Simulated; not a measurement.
# How long does r²SCAN take for Be2Fe?

The system is a crystal of composition Be2Fe. A relaxation of cell and atoms at the r²SCAN level (12 atoms, 6×6×4 k mesh) took 2.5 min, on 1 thread of a virtual AMD Turin (Zen 5). Every run below took under five minutes.

Starting cell: 12 atoms, space group P6_3/mmc, edges of 4.222, 4.222 and 6.870 Å, angles of 90°, 90° and 120°, 8.84 Å³ per atom. Relaxations of cell and atoms, run with an electronic-structure code. Further output: populations. Settings: a 6×6×4 k mesh; spin-polarised.

| Method | Basis | Relaxed volume (Å³/atom) | Gap (eV) | Net moment (μB) | Wall time | Hardware |
| --- | --- | --- | --- | --- | --- | --- |
| PBE | PAW, 420 eV | 8.55 | none | 7.40 | 88 s | 1 thread, Arm Neoverse V1 |
| r²SCAN | PAW, 500 eV | 8.60 | none | 8.40 | 2.5 min | 1 thread, virtual AMD Turin (Zen 5) |

No cost ratio is given, since the runs differ in hardware and settings.

The r²SCAN run was launched with `dft run input.yaml --threads 1 --pin off --max-ram 3072MiB --backend cpu --events-out ev --progress --plain --runs-dir out`.

Each time is the wall time of a single run on a host shared with other jobs, which makes it rough. The program was a development build of December 2026, and later builds may differ in speed. Some runs may not have reached the lowest state. The results hold for the settings shown, and need not be converged.
